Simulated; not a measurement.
# Timings for Au4In: PBE, RPA@PBE and more

Au4In has 5 atoms, and is taken here with a charge of −1 and with spin multiplicity 1. A run at the RPA@PBE/def2-TZVPD level (228 basis functions) needed 18 s, on 4 threads of an Arm Neoverse V1, building on an earlier run. Every run below took under a minute.

Neighbour distances: Au–Au 2.77 Å, Au–In 2.88 Å. Single points, run with an electronic-structure code. Settings: def2-TZVPD (228 functions); no search from other starts; core potential; started from an earlier run. Hardware for each run: 4 threads of an Arm Neoverse V1.

| Method | Energy (hartree) | Correlation energy (hartree) | HOMO–LUMO gap (eV) | Wall time | Notes |
| --- | --- | --- | --- | --- | --- |
| BLYP-D4 | −733.28865 | – | 1.73 | 7.0 s |  |
| PBE-D4 | −733.55545 | – | 1.79 | 7.0 s | also forces |
| r²SCAN-D4 | −733.67189 | – | 1.94 | 12 s |  |
| PBE0-D4 | −733.33919 | – | 3.11 | 11 s |  |
| ωB97X-V | −733.14161 | – | 6.23 | 24 s |  |
| B2PLYP | −732.37506 | – | – | 17 s | 4 frozen orbitals |
| MP2 | −730.70977 | −2.16432 | – | 9.5 s | 4 frozen orbitals |
| RPA@PBE | −731.11480 | −2.68283 | – | 18 s | 4 frozen orbitals |

No ratio to PBE-D4 is drawn for the higher levels, since the runs differ in settings.

The RPA@PBE run was launched with `dft run in.yaml --threads 4 --pin off --events-out ev --progress --plain --max-ram 4787MiB`.

Times are wall-clock times, each measured once on a host shared with other jobs, which makes it rough. The times of the program are those of a development build of December 2026. The results hold for the settings shown, and need not be converged.
